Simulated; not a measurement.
# Timings for CoI2: PBE, CCSD(T) and more

CoI2 has 3 atoms, and is taken here as neutral and with spin multiplicity 6, which need not be its ground state. A run at the CCSD(T)/def2-SVP level (83 basis functions) finished in 14 s, on 4 threads of an Arm Neoverse N1, building on an earlier run. Every run below took under five minutes.

Neighbour distances: I–I 3.22 Å, Co–I 2.71 Å. Single points, run with an electronic-structure code. Settings: unrestricted; no search from other starts; core potential; started from an earlier run. Each run used 4 threads of an Arm Neoverse N1.

| Method | Basis | Energy (hartree) | Correlation energy (hartree) | Wall time | Notes |
| --- | --- | --- | --- | --- | --- |
| PBE-D4 | def2-TZVP (145 functions) | −1977.94197 | – | 27 s |  |
| r²SCAN-D4 | def2-TZVP (145 functions) | −1978.42231 | – | 36 s |  |
| HF | def2-TZVP (145 functions) | −1974.77952 | – | 11 s |  |
| PBE0-D4 | def2-TZVP (145 functions) | −1978.00183 | – | 14 s |  |
| ωB97M-V | def2-TZVP (145 functions) | −1978.07756 | – | 82 s |  |
| ωB97X-V | def2-TZVP (145 functions) | −1978.00349 | – | 61 s |  |
| B2PLYP | def2-TZVP (145 functions) | −1977.64105 | – | 21 s | 13 frozen orbitals |
| MP2 | def2-TZVP (145 functions) | −1976.21250 | −1.43298 | 8.0 s | 13 frozen orbitals |
| RPA@PBE | def2-TZVP (145 functions) | −1976.57876 | −1.94429 | 41 s | 13 frozen orbitals |
| CCSD(T) | def2-SVP (83 functions) | −1975.10085 | −0.52434 | 14 s | 13 frozen orbitals |

No ratio to PBE-D4/def2-TZVP is drawn for the higher levels, because of different settings or a start from an earlier run.

The CCSD(T)/def2-SVP run was launched with `dft run in.yaml --threads 4 --pin off --events-out ev --progress --plain --max-ram 3916MiB`.

Each time is the wall time of a single run on a host shared with other jobs, which makes it rough. The times of the program are those of a development build of December 2026. The results hold for the settings shown, and need not be converged.
